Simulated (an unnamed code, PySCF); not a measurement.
# Timings for C4H6F2O2: r²SCAN and more

C4H6F2O2 (SMILES FCC1OCC(F)O1) has 14 atoms, and is taken here as neutral and with spin multiplicity 1.

Neighbour distances: C–F 1.37 to 1.38 Å, C–O 1.37 to 1.42 Å, C–C 1.54 Å, C–H 1.09 to 1.10 Å. Single points, computed with the unnamed code. Each run used 4 threads of an Arm Neoverse V2.
- r²SCAN-D4 (def2-SVP, 142 functions; no search from other starts): 1.7 s; energy −505.50976 hartree
- HF (STO-3G, 46 functions): 0.16 s; energy −496.89329 hartree

Neighbour distances: C–F 1.37 to 1.38 Å, C–O 1.37 to 1.42 Å, C–C 1.54 Å, C–H 1.09 to 1.10 Å. TDDFT calculation with polarisability and fields on a grid, run with PySCF 2.14.0 (with in-house routines). Settings: def2-SVPD (220 functions); density fitting; PBE0 (6 singlets and 2 triplets). Result: lowest singlet excitation 7.58 eV, HOMO–LUMO gap 8.77 eV.

The r²SCAN-D4/def2-SVP run was launched with `dft run input.yaml --threads 4 --pin off --max-ram 7830MiB --events-out events.jsonl --progress --plain --runs-dir runs`.

Each time is the wall time of a single run on a shared host, where other jobs can slow it. The unnamed code was a development build of December 2026, and later builds may differ in speed. Unless noted, its times include a search for a lower state from other starts. Results belong to these settings; their convergence is not shown here.
